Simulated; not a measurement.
# CH7MgNSn at 2 levels of theory: results, times and hardware

CH7MgNSn has 11 atoms, and is taken here as neutral and with spin multiplicity 1. A run at the r²SCAN-D4/def2-SVP level (107 basis functions) took 2.7 s, on 2 threads of an Arm Neoverse V1. Every run below took under ten seconds.

Neighbour distances include: Mg–Sn 2.82 Å, Sn–N 2.23 Å, Mg–N 2.10 Å, C–N 1.45 Å. Single points, computed with an electronic-structure code. Hardware for each run: 2 threads of an Arm Neoverse V1.
- r²SCAN-D4 (def2-SVP, 107 functions; no search from other starts; core potential): 2.7 s; energy −511.29323 hartree
- HF (STO-3G, 53 functions): 0.42 s; energy −6255.61527 hartree

No cost ratio is given, since the runs differ in settings.

The r²SCAN-D4/def2-SVP run was launched with `dft run input.yaml --threads 2 --pin off --max-ram 4350MiB --events-out events.jsonl --progress --plain --runs-dir runs`.

Each time is the wall time of a single run on a shared host, where other jobs can slow it. The program was a development build of December 2026, and later builds may differ in speed. Unless noted, its times include a search for a lower state from other starts. The results hold for the settings shown, and need not be converged.
